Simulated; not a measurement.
The cost of calculations on AlSi2H8O3F

AlSi2H8O3F has 15 atoms, and is taken here as neutral and with spin multiplicity 1. A geometry optimisation at the PBE0/6-31G* level (133 basis functions) needed 2.9 min, on 4 threads of an Arm Neoverse V1.

Neighbour distances at the start include: Si–O 1.64 to 1.65 Å, Al–O 1.69 to 1.75 Å, Si–H 1.49 Å, F–H 0.93 Å. No bond of normal length joins AlSi2H7O3 and HF, which come within 2.20 Å. Geometry optimisation, computed with an electronic-structure code. Settings: 6-31G* (133 functions). PBE0 took 2.9 min on 4 threads of an Arm Neoverse V1. Result: energy −1151.25886 hartree, dipole 2.48 D.

Neighbour distances at the start include: Si–O 1.62 to 1.63 Å, Al–O 1.67 to 1.75 Å, Si–H 1.47 to 1.48 Å, F–H 0.92 Å. No bond of normal length joins AlSi2H7O3 and HF, which come within 2.20 Å. Geometry optimisation, computed with an electronic-structure code. Settings: 6-31G* (133 functions). HF took 47 s on 4 threads of an Arm Neoverse N1. Result: energy −1148.68752 hartree, dipole 2.50 D.

The PBE0 run was launched with:
    dft run input.yaml --threads 4 --pin off --max-ram 5120MiB --backend cpu --events-out ev --progress --plain --runs-dir out

Times are wall-clock times, each measured once on a host shared with other jobs, which makes it rough. The times of the program are those of a development build of December 2026. Unless noted, its times include a search for a lower state from other starts. The results hold for the settings shown, and need not be converged.
